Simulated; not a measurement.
# The cost of calculations on Mg2F2

Mg2F2 has 4 atoms, and is taken here with a charge of +1 and with spin multiplicity 2. A run at the RPA@PBE/def2-TZVP level (126 basis functions) finished in 6.0 s, on 4 threads of an Intel Xeon at 2.5 GHz, building on an earlier run. Every run below took under ten seconds.

Neighbour distances: Mg–Mg 2.85 Å, Mg–F 1.89 Å. Single points, computed with an electronic-structure code. Settings: unrestricted; no search from other starts. Each run used 4 threads of an Intel Xeon at 2.5 GHz.

| Method | Basis | Energy (hartree) | Correlation energy (hartree) | Wall time | Notes |
| --- | --- | --- | --- | --- | --- |
| PBE-D4 | def2-TZVP (126 functions) | −599.41372 | – | 6.5 s | started from an earlier run; also forces |
| r²SCAN-D4 | def2-TZVP (126 functions) | −599.72036 | – | 9.6 s | started from an earlier run |
| HF | STO-3G (28 functions) | −590.31077 | – | 1.4 s |  |
| CAM-B3LYP-D4 | def2-TZVP (126 functions) | −599.80207 | – | 5.5 s | started from an earlier run |
| HSE06-D4 | def2-TZVP (126 functions) | −599.42645 | – | 5.5 s | started from an earlier run |
| r²SCANh-D4 | def2-TZVP (126 functions) | −599.70287 | – | 7.6 s | started from an earlier run |
| PBE-QIDH | def2-TZVP (126 functions) | −599.34916 | – | 5.0 s | 4 frozen orbitals; started from an earlier run |
| MP2 | def2-TZVP (126 functions) | −598.99857 | −0.87742 | 3.5 s | 4 frozen orbitals; started from an earlier run |
| RPA@PBE | def2-TZVP (126 functions) | −599.40093 | −1.31920 | 6.0 s | 4 frozen orbitals; started from an earlier run |

No ratio to PBE-D4/def2-TZVP is drawn for the higher levels, since the runs differ in settings.

The RPA@PBE/def2-TZVP run was launched with `dft run in.yaml --threads 4 --pin off --events-out ev --progress --plain --max-ram 3916MiB`.

Times are wall-clock times, each measured once on a shared host, where other jobs can slow it. The times of the program are those of a development build of December 2026. The results hold for the settings shown, and need not be converged.
